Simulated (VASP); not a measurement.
# Timings for NdS: PBE and r²SCAN

The system is a crystal of composition NdS. A run at the r²SCAN level (2 atoms, 10×10×10 k mesh) finished in 15 min in VASP, with 1 MPI rank on an Intel Xeon.

Cell: 2 atoms, space group F-43m, edges of 4.576 Å, angles of 60°, 33.89 Å³ per atom. Single points with populations, run with VASP 6.6.1. Settings: spin-polarised. Each run used 1 MPI rank on an Intel Xeon.
- PBE (plane waves to 600 eV with PAW (Nd, S); 6×6×6 mesh): 87 s; gap 0.03 eV, pressure −0.1 GPa, net moment 4.00 μB
- r²SCAN (plane waves to 800 eV with PAW (Nd, S); 10×10×10 mesh; also fields on a grid): 15 min; gap 0.05 eV, pressure −0.5 GPa, net moment 4.00 μB

No ratio is drawn from the two times, since the runs differ in settings. The time of r²SCAN includes a first step with PBE, which took 4.6 min.

Each step of the r²SCAN run was launched with `mpirun -np 1 vasp_std > vasp.out`.

Times are wall-clock times, each measured once on a host shared with other jobs, which makes it rough. Gaps are read on the k mesh, which can miss the band edges. Some runs may not have reached the lowest state. The results hold for the settings shown, and need not be converged.
